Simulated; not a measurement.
# The cost of calculations on C3H7ClGeSi

C3H7ClGeSi (SMILES CC#C[SiH2][GeH2][Cl]) has 13 atoms, and is taken here as neutral and with spin multiplicity 1. A run at the CCSD(T)/def2-SVP level (145 basis functions) finished in 26 s, on 4 threads of an Arm Neoverse V1. Every run below took under a minute.

Neighbour distances include: Ge–Cl 2.20 Å, Ge–Si 2.40 Å, Si–C 1.83 Å, C–C 1.23 to 1.45 Å. Single points, computed with an electronic-structure code. Each one ran with 4 threads of an Arm Neoverse V1.

| Method | Basis | Energy (hartree) | Correlation energy (hartree) | Wall time | Notes |
| --- | --- | --- | --- | --- | --- |
| MP2 | def2-TZVPP (323 functions) | −2942.58953 | −1.03863 | 8.4 s | 22 frozen orbitals |
| CCSD(T) | def2-SVP (145 functions) | −2941.83191 | −0.93644 | 26 s | 22 frozen orbitals |

No ratio is drawn from the two times, since the runs differ in settings.

Another geometry was used too. Neighbour distances include: Ge–Cl 2.12 Å, Ge–Si 2.37 Å, Si–C 1.84 Å, C–C 1.21 to 1.44 Å. Single point, computed with an electronic-structure code. Settings: def2-SVP (145 functions); no search from other starts. r²SCAN-D4 took 2.1 s on 4 threads of an Arm Neoverse V1. Result: energy −2944.49856 hartree.

The CCSD(T)/def2-SVP run was launched with `dft run input.yaml --threads 4 --pin off --max-ram 7830MiB --events-out events.jsonl --progress --plain --runs-dir runs`.

Times are wall-clock times, each measured once on a shared host, where other jobs can slow it. The program was a development build of December 2026, and later builds may differ in speed. Unless noted, its times include a search for a lower state from other starts. Results belong to these settings; their convergence is not shown here.
